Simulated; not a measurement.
What HF and r²SCAN cost for C2H7B2

C2H7B2 has 11 atoms, and is taken here with a charge of +1 and with spin multiplicity 1. A run at the r²SCAN-D4/def2-SVP level (91 basis functions) needed 1.6 s, on 2 threads of an Arm Neoverse V1. Every run below took under ten seconds.

Neighbour distances include: C–C 1.35 Å, B–C 1.60 to 1.82 Å, B–B 1.63 Å, C–H 1.08 Å. Single points, computed with an electronic-structure code. Each run used 2 threads of an Arm Neoverse V1.

Method     Basis                    Energy (hartree)  Wall time  Notes
r²SCAN-D4  def2-SVP (91 functions)  −129.57427        1.6 s      no search from other starts
HF         STO-3G (27 functions)    −127.28549        0.12 s

No ratio is drawn from the two times, since the runs differ in settings.

The r²SCAN-D4/def2-SVP run was launched with:
    dft run input.yaml --threads 2 --pin off --max-ram 4350MiB --events-out events.jsonl --progress --plain --runs-dir runs

Times are wall-clock times, each measured once on a shared host, where other jobs can slow it. The program was a development build of December 2026, and later builds may differ in speed. Unless noted, its times include a search for a lower state from other starts. Results belong to these settings; their convergence is not shown here.
